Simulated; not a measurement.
# Timings for BSi2H6OCl: r²SCAN and PBE0

BSi2H6OCl (SMILES [SiH3][SiH2]OBCl) has 11 atoms, and is taken here as neutral and with spin multiplicity 3, which need not be its ground state. A run at the PBE0/def2-SVPD level (166 basis functions) took 19 s, on 2 threads of an Intel Xeon Platinum 8488C (Sapphire Rapids). Every run below took under a minute.

Neighbour distances include: Si–Si 2.35 Å, B–Cl 1.79 Å, Si–O 1.70 Å, B–O 1.33 Å. Single point, computed with an electronic-structure code. Settings: def2-SVPD (166 functions); unrestricted. PBE0 took 19 s on 2 threads of an Intel Xeon Platinum 8488C (Sapphire Rapids). Result: energy −1141.86585 hartree.

Another geometry was used too. Neighbour distances include: Si–Si 2.31 Å, B–Cl 1.74 Å, Si–O 1.65 Å, B–O 1.30 Å. Single point, computed with an electronic-structure code. Settings: def2-SVP (112 functions); unrestricted; no search from other starts. r²SCAN-D4 took 5.1 s on 2 threads of an Intel Xeon Platinum 8488C (Sapphire Rapids). Result: energy −1142.22497 hartree.

The PBE0/def2-SVPD run was launched with `dft run input.yaml --threads 2 --pin off --max-ram 4350MiB --events-out events.jsonl --progress --plain --runs-dir runs`.

Each time is the wall time of a single run on a shared host, where other jobs can slow it. The times of the program are those of a development build of December 2026. Unless noted, its times include a search for a lower state from other starts. Results belong to these settings; their convergence is not shown here.
